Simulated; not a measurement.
# SrWN3 at 3 levels of theory: results, times and hardware

The system is a crystal of composition SrWN3. A relaxation of cell and atoms at the r²SCAN level (10 atoms, 8×8×4 k mesh) took 5.9 min, on 1 thread of a virtual AMD Turin (Zen 5). Every run below took under ten minutes.

Starting cell: 10 atoms, space group C2/m, edges of 6.428, 6.428 and 6.701 Å, angles of 103°, 103° and 34.6°, 15.28 Å³ per atom. Relaxations of cell and atoms, computed with an electronic-structure code. Settings: no spin polarisation.
- PBE (plane waves to 420 eV with PAW; 8×8×4 mesh): 5.8 min on 1 thread of an Arm Neoverse V2; relaxed volume 15.53 Å³/atom, gap 1.31 eV
- PBEsol (plane waves to 420 eV with PAW; 6×6×4 mesh): 40 s on 4 threads of an Arm Neoverse V2; relaxed volume 14.93 Å³/atom, gap 1.25 eV
- r²SCAN (plane waves to 500 eV with PAW; 8×8×4 mesh; also fields on a grid): 5.9 min on 1 thread of a virtual AMD Turin (Zen 5); relaxed volume 15.18 Å³/atom, gap 1.57 eV

No ratio to PBE is drawn for r²SCAN, since the runs differ in hardware and settings.

The r²SCAN run was launched with `dft run input.yaml --threads 1 --pin off --max-ram 3072MiB --backend cpu --events-out ev --progress --plain --runs-dir out`.

Times are wall-clock times, each measured once on a host shared with other jobs, which makes it rough. The program was a development build of December 2026, and later builds may differ in speed. Gaps are read on the k mesh, which can miss the band edges. Results belong to these settings; their convergence is not shown here.
